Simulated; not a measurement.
# How long does RPA@PBE take for Pd3Au2?

Pd3Au2 has 5 atoms, and is taken here with a charge of +1 and with spin multiplicity 2. A run at the RPA@PBE/def2-TZVP level (200 basis functions) took 27 s, on 4 threads of an Arm Neoverse V1, building on an earlier run. Every run below took under five minutes.

Neighbour distances: Au–Au 2.98 Å, Pd–Au 2.67 to 2.69 Å, Pd–Pd 2.63 Å. Single points, computed with an electronic-structure code. Settings: def2-TZVP (200 functions); unrestricted; no search from other starts; core potential; started from an earlier run. Each run used 4 threads of an Arm Neoverse V1.

| Method | Energy (hartree) | Correlation energy (hartree) | Wall time | Notes |
| --- | --- | --- | --- | --- |
| BLYP-D4 | −654.97484 | – | 15 s |  |
| PBE-D4 | −655.22379 | – | 14 s | also forces |
| r²SCAN-D4 | −655.31026 | – | 39 s |  |
| PBE0-D4 | −655.00380 | – | 53 s |  |
| r²SCANh-D4 | −655.18964 | – | 94 s |  |
| PBE-QIDH | −654.22386 | – | 46 s | no frozen orbitals |
| MP2 | −652.84949 | −2.30993 | 32 s | no frozen orbitals |
| RPA@PBE | −653.41500 | −3.08586 | 27 s | no frozen orbitals |

No ratio to PBE-D4 is drawn for the higher levels, since the runs differ in settings.

The RPA@PBE run was launched with `dft run in.yaml --threads 4 --pin off --events-out ev --progress --plain --max-ram 4787MiB`.

Each time is the wall time of a single run on a shared host, where other jobs can slow it. The times of the program are those of a development build of December 2026. The results hold for the settings shown, and need not be converged.
